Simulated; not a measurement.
# Timings for Cd16Si17P32: PBEsol and HSE06

The system is a supercell of composition Cd16Si17P32. A run at the HSE06 level (65 atoms, 1×1×1 shifted k mesh) took 20 s, on one NVIDIA GB200 GPU and 8 threads of an Arm Neoverse V2. Every run below took under a minute.

Cell: 65 atoms, edges of 11.289, 11.289 and 10.501 Å, angles of 90°, 20.59 Å³ per atom. Single point with forces, populations and analysis of states, computed with an electronic-structure code. Settings: plane waves to 420 eV with PAW; a 1×1×1 shifted k mesh; no spin polarisation; symmetry off. HSE06 took 20 s on one NVIDIA GB200 GPU and 8 threads of an Arm Neoverse V2. Result: gap 1.17 eV, largest force 0.268 eV/Å.

Starting cell: 65 atoms, edges of 11.289, 11.289 and 10.501 Å, angles of 90°, 20.59 Å³ per atom. Its atoms' positions may differ from those above. Relaxation of the atoms, run with an electronic-structure code. Further output: populations. Settings: plane waves to 420 eV with PAW; a 1×1×1 shifted k mesh; no spin polarisation; symmetry off. PBEsol took 12 s on one NVIDIA GB200 GPU and 8 threads of an Arm Neoverse V2. Result: gap 0.65 eV.

The HSE06 run was launched with `dft run in.yaml --threads 8 --pin off --max-ram 118750MiB --runs-dir r --events-out ev --progress --plain --backend cuda --devices 0, --max-vram 170GiB`.

Each time is the wall time of a single run on a host shared with other jobs, which makes it rough. Other jobs may have used the GPU too. The times of the program are those of a development build of December 2026. Gaps lie between the cell's highest filled and lowest empty level on the k mesh. Results belong to these settings; their convergence is not shown here.
